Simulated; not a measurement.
What PBE and CCSD(T) cost for Pt2Cu

Pt2Cu has 3 atoms, and is taken here with a charge of −1 and with spin multiplicity 3, which need not be its ground state. A run at the CCSD(T)/def2-TZVPD level (134 basis functions) took 1.8 min, on 4 threads of an Arm Neoverse V1, building on an earlier run.

Neighbour distances: Pt–Pt 2.50 Å, Pt–Cu 2.42 to 2.43 Å. Single points, computed with an electronic-structure code. Settings: def2-TZVPD (134 functions); unrestricted; no search from other starts; core potential; started from an earlier run. Each run used 4 threads of an Arm Neoverse V1.

Method        Energy (hartree)  Correlation energy (hartree)  Wall time  Notes
PBE-D4        −1879.14075       –                             12 s
revPBE-D4     −1879.36776       –                             12 s
B97M-V        −1878.89052       –                             55 s
r²SCAN-D4     −1879.36741       –                             26 s
CAM-B3LYP-D4  −1879.24570       –                             18 s
LC-ωPBE       −1879.03065       –                             29 s
PBE0-D4       −1878.99965       –                             11 s
B2PLYP        −1878.58194       –                             52 s       9 frozen orbitals
RPA@PBE       −1877.37840       −1.73532                      12 s       9 frozen orbitals
CCSD(T)       −1877.03062       −1.26381                      1.8 min    9 frozen orbitals

No ratio to PBE-D4 is drawn for the higher levels, because of different settings or a start from an earlier run. The highest filled level lies above zero in at least one run, where the extra charge is then held only by the finite basis. ⟨S²⟩ of the unrestricted determinant reaches 2.31, against 2.00 for a pure spin state. The T1 diagnostic reaches 0.068, so coupled cluster is less dependable here than usual.

The CCSD(T) run was launched with:
    dft run in.yaml --threads 4 --pin off --events-out ev --progress --plain --max-ram 3916MiB

Times are wall-clock times, each measured once on a shared host, where other jobs can slow it. The program was a development build of December 2026, and later builds may differ in speed. Results belong to these settings; their convergence is not shown here.
